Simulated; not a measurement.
# What PBE and RPA@PBE cost for W5Co

W5Co has 6 atoms, and is taken here with a charge of +1 and with spin multiplicity 1. A run at the RPA@PBE/def2-TZVP level (245 basis functions) needed 29 s, on 4 threads of an Arm Neoverse V1, building on an earlier run. Every run below took under five minutes.

Neighbour distances: W–W 2.38 to 3.58 Å, W–Co 2.25 to 3.24 Å. Single points, run with an electronic-structure code. Settings: def2-TZVP (245 functions); no search from other starts; core potential; started from an earlier run. Each one ran with 4 threads of an Arm Neoverse V1.

| Method | Energy (hartree) | Correlation energy (hartree) | HOMO–LUMO gap (eV) | Wall time | Notes |
| --- | --- | --- | --- | --- | --- |
| PBE-D4 | −1718.05430 | – | 0.39 | 11 s | also forces |
| revPBE-D4 | −1718.34191 | – | 0.42 | 10 s |  |
| r²SCAN-D4 | −1718.13169 | – | 0.54 | 24 s |  |
| BHLYP-D4 | −1717.00140 | – | 3.43 | 79 s |  |
| PBE0-D4 | −1717.61956 | – | 1.88 | 27 s |  |
| B2PLYP | −1717.19566 | – | – | 65 s | 5 frozen orbitals |
| MP2 | −1715.83346 | −3.33341 | – | 2.2 min | 5 frozen orbitals |
| RPA@PBE | −1716.09077 | −3.89310 | – | 29 s | 5 frozen orbitals |

No ratio to PBE-D4 is drawn for the higher levels, since the runs differ in settings.

The RPA@PBE run was launched with `dft run in.yaml --threads 4 --pin off --events-out ev --progress --plain --max-ram 4787MiB`.

Times are wall-clock times, each measured once on a shared host, where other jobs can slow it. The times of the program are those of a development build of December 2026. The results hold for the settings shown, and need not be converged.
